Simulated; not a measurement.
# CH4BNOSe: results and run times by method

CH4BNOSe has 9 atoms, and is taken here with a charge of +1 and with spin multiplicity 2. A run at the ωB97X/def2-TZVPP level (228 basis functions) finished in 30 s, on 4 threads of an Intel Xeon Platinum 8488C (Sapphire Rapids). Every run below took under a minute.

Neighbour distances include: B–Se 1.98 Å, C–N 1.25 Å, B–O 1.36 Å, B–N 1.41 Å. Single points with forces, computed with an electronic-structure code. Settings: unrestricted; density fitting. Each one ran with 4 threads of an Intel Xeon Platinum 8488C (Sapphire Rapids).

| Method | Basis | Energy (hartree) | Wall time |
| --- | --- | --- | --- |
| ωB97 | ANO-RCC-VTZP (219 functions) | −2625.33327 | 18 s |
| ωB97X | def2-TZVPP (228 functions) | −2596.69407 | 30 s |

No ratio is drawn from the two times, since the runs differ in settings.

The ωB97X/def2-TZVPP run was launched with `dft run in.yaml --threads 4 --pin off --events-out ev --progress --plain --max-ram 10444MiB`.

Each time is the wall time of a single run on a host shared with other jobs, which makes it rough. The times of the program are those of a development build of December 2026. Unless noted, its times include a search for a lower state from other starts. Results belong to these settings; their convergence is not shown here.
